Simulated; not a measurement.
# How long does RPA@PBE take for C2Ta2?

C2Ta2 has 4 atoms, and is taken here as neutral and with spin multiplicity 3, which need not be its ground state. A run at the RPA@PBE/def2-TZVP level (142 basis functions) finished in 4.7 s, on 4 threads of an Arm Neoverse V2, building on an earlier run. Every run below took under a minute.

Neighbour distances: Ta–Ta 2.73 Å, Ta–C 1.92 Å. Single points, run with an electronic-structure code. Settings: def2-TZVP (142 functions); unrestricted; no search from other starts; core potential; started from an earlier run. Hardware for each run: 4 threads of an Arm Neoverse V2.

| Method | Energy (hartree) | Correlation energy (hartree) | Wall time | Notes |
| --- | --- | --- | --- | --- |
| LDA | −189.17462 | – | 1.1 s |  |
| PBE-D4 | −190.06508 | – | 2.4 s |  |
| r²SCAN-D4 | −190.09120 | – | 6.0 s |  |
| HF | −188.29086 | – | 3.0 s |  |
| B3LYP-D4 | −190.10901 | – | 3.1 s |  |
| PBE0-D4 | −189.95356 | – | 2.8 s |  |
| ωB97M-V | −189.84242 | – | 13 s |  |
| B2PLYP | −189.77135 | – | 4.3 s | 2 frozen orbitals |
| RPA@PBE | −189.64951 | −1.41946 | 4.7 s | 2 frozen orbitals |

No ratio to PBE-D4 is drawn for the higher levels, because of a start from an earlier run.

The RPA@PBE run was launched with `dft run in.yaml --threads 4 --pin off --events-out ev --progress --plain --max-ram 3916MiB`.

Each time is the wall time of a single run on a host shared with other jobs, which makes it rough. The program was a development build of December 2026, and later builds may differ in speed. The results hold for the settings shown, and need not be converged.
